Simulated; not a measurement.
# The cost of calculations on Ga3N4

Ga3N4 has 7 atoms, and is taken here with a charge of −1 and with spin multiplicity 1. A run at the RPA@PBE/def2-TZVPD level (310 basis functions) needed 16 s, on 4 threads of an Arm Neoverse V1, building on an earlier run. Every run below took under a minute.

Neighbour distances: Ga–N 2.13 Å, N–N 1.33 Å. Single points, computed with an electronic-structure code. Settings: no search from other starts. Hardware for each run: 4 threads of an Arm Neoverse V1.

| Method | Basis | Energy (hartree) | Correlation energy (hartree) | HOMO–LUMO gap (eV) | Wall time | Notes |
| --- | --- | --- | --- | --- | --- | --- |
| BLYP-D4 | def2-TZVPD (310 functions) | −5993.91730 | – | 1.91 | 7.0 s | started from an earlier run |
| PBE-D4 | def2-TZVPD (310 functions) | −5992.61642 | – | 1.93 | 6.0 s | started from an earlier run |
| r²SCAN-D4 | def2-TZVPD (310 functions) | −5993.54972 | – | 2.20 | 14 s | started from an earlier run |
| HF | def2-TZVPD (310 functions) | −5987.58729 | – | 8.02 | 9.0 s | started from an earlier run |
| B3LYP-D4 | 6-31G (117 functions) | −5992.66851 | – | 2.96 | 2.7 s |  |
| PBE0-D4 | def2-TZVPD (310 functions) | −5992.69262 | – | 3.52 | 18 s | started from an earlier run |
| ωB97M-V | def2-TZVPD (310 functions) | −5993.32653 | – | 7.15 | 32 s | started from an earlier run |
| MP2 | def2-TZVPD (310 functions) | −5989.06428 | −1.47691 | – | 14 s | 31 frozen orbitals; started from an earlier run |
| RPA@PBE | def2-TZVPD (310 functions) | −5989.63973 | −2.19768 | – | 16 s | 31 frozen orbitals; started from an earlier run |

No ratio to PBE-D4/def2-TZVPD is drawn for the higher levels, because of different settings or a start from an earlier run.

The RPA@PBE/def2-TZVPD run was launched with `dft run in.yaml --threads 4 --pin off --events-out ev --progress --plain --max-ram 4787MiB`.

Times are wall-clock times, each measured once on a shared host, where other jobs can slow it. The times of the program are those of a development build of December 2026. The results hold for the settings shown, and need not be converged.
